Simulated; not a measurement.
# The cost of calculations on CH6FNSi2

CH6FNSi2 has 11 atoms, and is taken here as neutral and with spin multiplicity 3, which need not be its ground state. A run at the r²SCAN0/cc-pVTZ-DK level (242 basis functions) needed 37 s, on 4 threads of an Arm Neoverse N1. Every run below took under a minute.

Neighbour distances include: Si–Si 2.56 Å, Si–F 1.60 Å, Si–N 1.71 to 1.74 Å, Si–C 1.87 to 1.89 Å. Single points, run with an electronic-structure code. Settings: unrestricted. Hardware for each run: 4 threads of an Arm Neoverse N1.

| Method | Basis | Energy (hartree) | Dipole (D) | Wall time | Notes |
| --- | --- | --- | --- | --- | --- |
| CAM-B3LYP | aug-cc-pVDZ (177 functions) | −775.13135 | – | 26 s |  |
| r²SCAN0 | cc-pVTZ-DK (242 functions) | −776.45899 | 1.19 | 37 s | also forces |

No ratio is drawn from the two times, since the runs differ in settings.

The r²SCAN0/cc-pVTZ-DK run was launched with `dft run in.yaml --threads 4 --pin off --events-out ev --progress --plain --max-ram 10444MiB`.

Each time is the wall time of a single run on a host shared with other jobs, which makes it rough. The times of the program are those of a development build of December 2026. Unless noted, its times include a search for a lower state from other starts. Results belong to these settings; their convergence is not shown here.
